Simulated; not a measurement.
# C4H6ClFO: results and run times by method

C4H6ClFO (SMILES CC(C=O)C(F)Cl) has 13 atoms, and is taken here as neutral and with spin multiplicity 1. A run at the CCSD(T)/def2-SVP level (132 basis functions) took 24 s, on 4 threads of an Arm Neoverse V1.

Neighbour distances include: C–Cl 1.81 Å, C–F 1.36 Å, C–O 1.20 Å, C–C 1.52 to 1.53 Å. Single points, run with an electronic-structure code. Each one ran with 4 threads of an Arm Neoverse V1.

| Method | Basis | Energy (hartree) | Correlation energy (hartree) | Wall time | Notes |
| --- | --- | --- | --- | --- | --- |
| MP2 | def2-TZVPP (312 functions) | −790.23392 | −1.33398 | 8.1 s | 11 frozen orbitals |
| CCSD(T) | def2-SVP (132 functions) | −789.48855 | −1.13518 | 24 s | 11 frozen orbitals |

No ratio is drawn from the two times, since the runs differ in settings.

Another geometry was used too. Neighbour distances include: C–Cl 1.78 Å, C–F 1.36 Å, C–O 1.20 Å, C–C 1.51 to 1.54 Å. Single point, computed with an electronic-structure code. Settings: def2-SVP (132 functions); no search from other starts. r²SCAN-D4 took 2.0 s on 4 threads of an Arm Neoverse V1. Result: energy −790.69435 hartree.

The CCSD(T)/def2-SVP run was launched with `dft run input.yaml --threads 4 --pin off --max-ram 7830MiB --events-out events.jsonl --progress --plain --runs-dir runs`.

Times are wall-clock times, each measured once on a host shared with other jobs, which makes it rough. The program was a development build of December 2026, and later builds may differ in speed. Unless noted, its times include a search for a lower state from other starts. Results belong to these settings; their convergence is not shown here.
